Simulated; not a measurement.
# Timings for W18PSe35: PBE, HSE06 and more

The system is a supercell of composition W18PSe35 with a charge of −1 per cell. A run at the HSE06 level (54 atoms, 1×1×1 shifted k mesh) needed 32 s, on one NVIDIA H100 GPU and 2 threads of an AMD EPYC 7R13 (Zen 3), building on an earlier run. Every run below took under a minute.

Cell: 54 atoms, edges of 9.750, 9.750 and 12.826 Å, angles of 90°, 90° and 120°, 19.55 Å³ per atom. Single points with forces, computed with an electronic-structure code. Settings: a 1×1×1 shifted k mesh; no spin polarisation. Each run used one NVIDIA H100 GPU and 2 threads of an AMD EPYC 7R13 (Zen 3).

| Method | Basis | Gap (eV) | Largest force (eV/Å) | Wall time | Notes |
| --- | --- | --- | --- | --- | --- |
| LDA | PAW (an earlier set), 420 eV | 1.29 | 0.498 | 3.9 s |  |
| PBE | PAW (an earlier set), 550 eV | 1.34 | 0.004 | 4.1 s |  |
| r²SCAN | PAW (an earlier set), 500 eV | 1.49 | 0.393 | 5.3 s |  |
| HSE06 | PAW (an earlier set), 420 eV | – | 0.577 | 32 s | started from an earlier run; also populations and analysis of states |

No ratio to PBE is drawn for r²SCAN or HSE06, since the runs differ in settings. At one k point in this cell, the results of HSE06 may be off.

Each time is the wall time of a single run on a host shared with other jobs, which makes it rough. Other jobs may have used the GPU too. The times of the program are those of a development build of December 2026. Gaps lie between the cell's highest filled and lowest empty level on the k mesh. The 1×1×1 mesh is coarse, and a denser one would cost more. The results hold for the settings shown, and need not be converged.
